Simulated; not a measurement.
# Timings for Cd6S6: PBE, PBE0 and more

Cd6S6 has 12 atoms, and is taken here with a charge of −1 and with spin multiplicity 2. A run at the PBE0-D4/def2-TZVP level (462 basis functions) took 5.0 s, on one NVIDIA H100 GPU and 2 threads of an AMD EPYC 7R13 (Zen 3).

Neighbour distances: Cd–Cd 3.19 to 3.59 Å, Cd–S 2.47 to 2.72 Å. Single points, computed with an electronic-structure code. Settings: def2-TZVP (462 functions); unrestricted; no search from other starts; density fitting; core potential. Each run used one NVIDIA H100 GPU and 2 threads of an AMD EPYC 7R13 (Zen 3).
- PBE-D4 (started from an earlier run): 4.1 s; energy −3395.40293 hartree
- PBE0-D4: 5.0 s; energy −3395.52275 hartree
- r²SCAN0-D4 (started from an earlier run): 7.0 s; energy −3396.31402 hartree

No ratio to PBE-D4 is drawn for PBE0-D4 or r²SCAN0-D4, because of different settings or a start from an earlier run.

The starting geometry is the same as above. Geometry optimisation, computed with an electronic-structure code. Settings: def2-SVP (294 functions); unrestricted; no search from other starts; core potential. r²SCAN-D4 took 21 s on one NVIDIA H100 GPU and 2 threads of an AMD EPYC 7R13 (Zen 3). Result: energy −3395.53671 hartree.

The PBE0-D4/def2-TZVP run was launched with `dft run in.yaml --threads 2 --pin off --events-out ev --progress --plain --max-ram 32768MiB --backend cuda --devices 0, --max-vram 18GiB`.

Times are wall-clock times, each measured once on a shared host, where other jobs can slow it. Other jobs may have used the GPU too. The times of the program are those of a development build of December 2026. Results belong to these settings; their convergence is not shown here.
